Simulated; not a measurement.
C9H21NO: results and run times by method

C9H21NO has 32 atoms, and is taken here as neutral and with spin multiplicity 1. A run at the MP2/def2-SVP level (259 basis functions) finished in 9.5 s, on 4 threads of an Arm Neoverse V2, building on an earlier run.

Neighbour distances: C–N 1.48 to 1.52 Å, C–C 1.51 to 1.53 Å, O–H 0.96 to 1.05 Å, C–H 1.10 to 1.12 Å. No bond of normal length joins C9H19N and H2O, which come within 1.69 Å. Single points, computed with an electronic-structure code. Settings: no search from other starts. Each one ran with 4 threads of an Arm Neoverse V2.

Method     Basis                      Energy (hartree)  Correlation energy (hartree)  HOMO–LUMO gap (eV)  Wall time  Notes
PBE-D4     def2-SVP (259 functions)   −484.50921        –                             3.48                5.5 s      started from an earlier run
r²SCAN-D4  def2-TZVP (467 functions)  −485.38491        –                             4.14                20 s       started from an earlier run
HF         6-31G (141 functions)      −482.02264        –                             12.63               1.9 s
B3LYP-D4   6-31G (141 functions)      −485.39717        –                             5.54                4.5 s
PBE0-D4    def2-SVP (259 functions)   −484.58522        –                             5.56                9.5 s      started from an earlier run
MP2        def2-SVP (259 functions)   −483.56146        −1.68214                      –                   9.5 s      11 frozen orbitals; started from an earlier run

On like hardware and at like settings, B3LYP-D4/6-31G took about 2.3 times as long as HF/6-31G. No ratio to HF/6-31G is drawn for PBE0-D4/def2-SVP or MP2/def2-SVP, since the runs differ in settings.

The MP2/def2-SVP run was launched with:
    dft run in.yaml --threads 4 --pin off --events-out ev --progress --plain --max-ram 6963MiB

Each time is the wall time of a single run on a host shared with other jobs, which makes it rough. The times of the program are those of a development build of December 2026. The results hold for the settings shown, and need not be converged.
